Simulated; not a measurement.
# LaSi24C23 at 2 levels of theory: results, times and hardware

The system is a supercell of composition LaSi24C23. A run at the r²SCAN level (48 atoms, 4×3×2 k mesh) needed 6.4 min, on 4 threads of an Arm Neoverse V1.

Starting cell: 48 atoms, edges of 6.152, 9.228 and 10.096 Å, angles of 90°, 90° and 120°, 10.34 Å³ per atom. Relaxation of the atoms, computed with an electronic-structure code. Further output: populations and field gradients. Settings: plane waves to 420 eV with PAW; a 4×3×2 k mesh; spin-polarised. PBE took 18 min on 4 threads of an Arm Neoverse V1. Result: no gap.

Cell: 48 atoms, edges of 6.152, 9.228 and 10.096 Å, angles of 90°, 90° and 120°, 10.34 Å³ per atom. Its atoms' positions may differ from those above. Single point with forces, stress, populations and field gradients, computed with an electronic-structure code. Settings: plane waves to 500 eV with PAW; a 4×3×2 k mesh; spin-polarised. r²SCAN took 6.4 min on 4 threads of an Arm Neoverse V1. Result: no gap, pressure 10.6 GPa, largest force 0.270 eV/Å, net moment 0.15 μB.

The r²SCAN run was launched with `dft run input.yaml --threads 4 --pin off --max-ram 8192MiB --backend cpu --events-out ev --progress --plain --runs-dir out`.

Times are wall-clock times, each measured once on a host shared with other jobs, which makes it rough. The program was a development build of December 2026, and later builds may differ in speed. With spin, its times can include a search for a lower state. Some runs may not have reached the lowest state. The results hold for the settings shown, and need not be converged.
